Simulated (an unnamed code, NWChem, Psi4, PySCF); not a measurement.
Timings for CS2: PBE, CCSD(T) and more

CS2 (SMILES S=C=S) has 3 atoms, and is taken here as neutral and with spin multiplicity 3, which need not be its ground state. A run at the CCSD(T)/cc-pVTZ level (98 basis functions) took 30 s in the unnamed code, on 1 thread of an Arm Neoverse V1. Every run below took under five minutes.

Neighbour distances: C–S 1.55 Å. Single points, run with the unnamed code. Settings: unrestricted. Each run used 1 thread of an Arm Neoverse V1.

Method    Basis                   Energy (hartree)  Correlation energy (hartree)  Wall time  Notes
PBE       cc-pVTZ (98 functions)  −834.02915        –                             33 s
SVWN5     cc-pVTZ (98 functions)  −831.34019        –                             14 s
r²SCAN    cc-pVTZ (98 functions)  −834.33899        –                             47 s
HF        cc-pVTZ (98 functions)  −832.86984        –                             9.6 s
HSE06     cc-pVTZ (98 functions)  −834.07160        –                             37 s
PBE0      cc-pVTZ (98 functions)  −834.08777        –                             26 s
ωB97M-V   cc-pVTZ (98 functions)  −834.35225        –                             2.5 min
PBE-QIDH  cc-pVTZ (98 functions)  −833.90019        –                             34 s       11 frozen orbitals
MP2       cc-pVTZ (98 functions)  −833.31096        −0.44112                      14 s       11 frozen orbitals
RPA@PBE   cc-pVTZ (98 functions)  −833.58790        −0.75663                      52 s       11 frozen orbitals
CCSD(T)   cc-pVTZ (98 functions)  −833.37234        −0.50251                      30 s       11 frozen orbitals
CCSDT     STO-3G (23 functions)   −823.73279        −0.11666                      3.3 s      11 frozen orbitals
CCSDT(Q)  STO-3G (23 functions)   −823.73391        −0.11778                      5.7 s      11 frozen orbitals

No ratio to PBE/cc-pVTZ is drawn for the higher levels, because of different settings or searches for a lower state. ⟨S²⟩ of the unrestricted determinant reaches 2.15, against 2.00 for a pure spin state. MP2/cc-pVTZ gives 88 % of the correlation energy of CCSD(T)/cc-pVTZ. The T1 diagnostic reaches 0.080, so coupled cluster is less dependable here than usual.

The geometry is the same as above. Single points, computed with Psi4 1.11. Settings: cc-pVTZ (98 functions); unrestricted.

Method      Energy (hartree)  Correlation energy (hartree)  Hardware                                        Notes
PBE         −834.02915        –                             1 thread, Intel Xeon 6975P-C (Granite Rapids)
r²SCAN      −834.33902        –                             1 thread, Intel Xeon 6975P-C (Granite Rapids)   also forces
HF          −832.86984        –                             1 thread, Intel Xeon Platinum 8375C (Ice Lake)
PBE0        −834.08777        –                             1 thread, Intel Xeon 6975P-C (Granite Rapids)   also forces
DSD-PBEP86  −833.71650        –                             1 thread, AMD EPYC 9R45 (Zen 5)                 11 frozen orbitals; density fitting for correlation
MP2         −833.31096        −0.44112                      1 thread, Intel Xeon Platinum 8375C (Ice Lake)  11 frozen orbitals
MP3         −833.34053        −0.47069                      1 thread, AMD EPYC 9R45 (Zen 5)                 11 frozen orbitals
CCSD        −833.34449        −0.47465                      1 thread, Intel Xeon Platinum 8375C (Ice Lake)  11 frozen orbitals

MP2 gives 93 % of the correlation energy of CCSD.

The geometry is the same as above. Single points, computed with PySCF 2.14.0. Settings: cc-pVTZ (98 functions); unrestricted.

Method   Energy (hartree)  Correlation energy (hartree)  Hardware                   Notes
PBE      −834.02915        –                             1 thread, Arm Neoverse V1
TPSS     −834.47006        –                             1 thread, Arm Neoverse V1
PBE0     −834.07403        –                             1 thread, Arm Neoverse V2
B2PLYP   −834.11280        –                             1 thread, Arm Neoverse V2  11 frozen orbitals
CCSD(T)  −833.36128        −0.50101                      1 thread, Arm Neoverse V1  11 frozen orbitals

⟨S²⟩ of the unrestricted determinant reaches 2.20, against 2.00 for a pure spin state.

The geometry is the same as above. Single points, computed with NWChem 7.3.0. Settings: cc-pVTZ (98 functions); unrestricted.

Method  Energy (hartree)  Correlation energy (hartree)  Hardware                                               Notes
PBE     −834.02915        –                             1 thread, AMD EPYC 9R45 (Zen 5)
r²SCAN  −834.33899        –                             1 thread, AMD EPYC 9R45 (Zen 5)
ωB97X   −834.38197        –                             1 thread, AMD EPYC 7R13 (Zen 3)
B2PLYP  −834.12696        –                             1 thread, AMD EPYC 7R13 (Zen 3)                        11 frozen orbitals
MP2     −833.31096        −0.44112                      1 thread, Intel Xeon Platinum 8488C (Sapphire Rapids)  11 frozen orbitals

The CCSD(T)/cc-pVTZ (unnamed code) run was launched with:
    dft run in.yaml --threads 1 --pin off --max-ram 3480MiB --events-out events.jsonl --progress --plain --runs-dir runs

Each time is the wall time of a single run on a shared host, where other jobs can slow it. The times of the unnamed code are those of a development build of December 2026. Unless noted, its times include a search for a lower state from other starts. Results belong to these settings; their convergence is not shown here.
